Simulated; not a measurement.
# What PBE and PBE0 cost for Ti6H20O22

Ti6H20O22 has 48 atoms, and is taken here with a charge of +1 and with spin multiplicity 2. A run at the PBE0-D4/def2-SVP level (594 basis functions) needed 71 s, on one NVIDIA H100 GPU and 2 threads of an AMD EPYC 7R13 (Zen 3).

Neighbour distances: Ti–Ti 3.33 to 3.79 Å, Ti–O 1.75 to 2.29 Å, Ti–H 2.37 Å, O–H 0.97 to 1.05 Å. Single points, run with an electronic-structure code. Settings: def2-SVP (594 functions); unrestricted; no search from other starts; density fitting. Each run used one NVIDIA H100 GPU and 2 threads of an AMD EPYC 7R13 (Zen 3).

| Method | Energy (hartree) | Wall time | Notes |
| --- | --- | --- | --- |
| BLYP-D4 | −6763.17875 | 42 s | started from an earlier run |
| PBE-D4 | −6760.18304 | 39 s | started from an earlier run |
| PBE0-D4 | −6760.07480 | 71 s |  |

No ratio to PBE-D4 is drawn for PBE0-D4, since the runs differ in settings.

The PBE0-D4 run was launched with `dft run in.yaml --threads 2 --pin off --events-out ev --progress --plain --max-ram 32768MiB --backend cuda --devices 0, --max-vram 18GiB`.

Times are wall-clock times, each measured once on a host shared with other jobs, which makes it rough. Other jobs may have used the GPU too. The times of the program are those of a development build of December 2026. Results belong to these settings; their convergence is not shown here.
